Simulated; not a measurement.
# What PBEsol and HSE06 cost for AgAl47N48

The system is a supercell of composition AgAl47N48 with a charge of +1 per cell. A run at the HSE06 level (96 atoms, 1×1×1 shifted k mesh) finished in 52 s, on one NVIDIA GB300 GPU and 8 threads of an Arm Neoverse V2.

Cell: 96 atoms, edges of 9.341, 10.787 and 9.967 Å, angles of 90°, 10.46 Å³ per atom. Single point with forces, populations and analysis of states, run with an electronic-structure code. Settings: plane waves to 420 eV with PAW; a 1×1×1 shifted k mesh; spin-polarised; symmetry off; total moment held. HSE06 took 52 s on one NVIDIA GB300 GPU and 8 threads of an Arm Neoverse V2. Result: gap 1.50 eV, largest force 0.420 eV/Å, net moment 1.00 μB.

Starting cell: 96 atoms, edges of 9.341, 10.787 and 9.967 Å, angles of 90°, 10.46 Å³ per atom. Its atoms' positions may differ from those above. Relaxation of the atoms, run with an electronic-structure code. Further output: populations. Settings: plane waves to 420 eV with PAW; a 1×1×1 shifted k mesh; spin-polarised; symmetry off. PBEsol took 4.3 min on 7 threads of an Arm Neoverse V2. Result: gap 0.38 eV, net moment 3.00 μB.

A busy host probably lengthened the run of PBEsol.

The HSE06 run was launched with `dft run in.yaml --threads 8 --pin off --max-ram 118750MiB --runs-dir r --events-out ev --progress --plain --backend cuda --devices 0,`.

Times are wall-clock times, each measured once on a host shared with other jobs, which makes it rough. Other jobs may have used the GPU too. The program was a development build of December 2026, and later builds may differ in speed. With spin, its times can include a search for a lower state. Gaps lie between the cell's highest filled and lowest empty level on the k mesh. Some runs may not have reached the lowest state. Results belong to these settings; their convergence is not shown here.
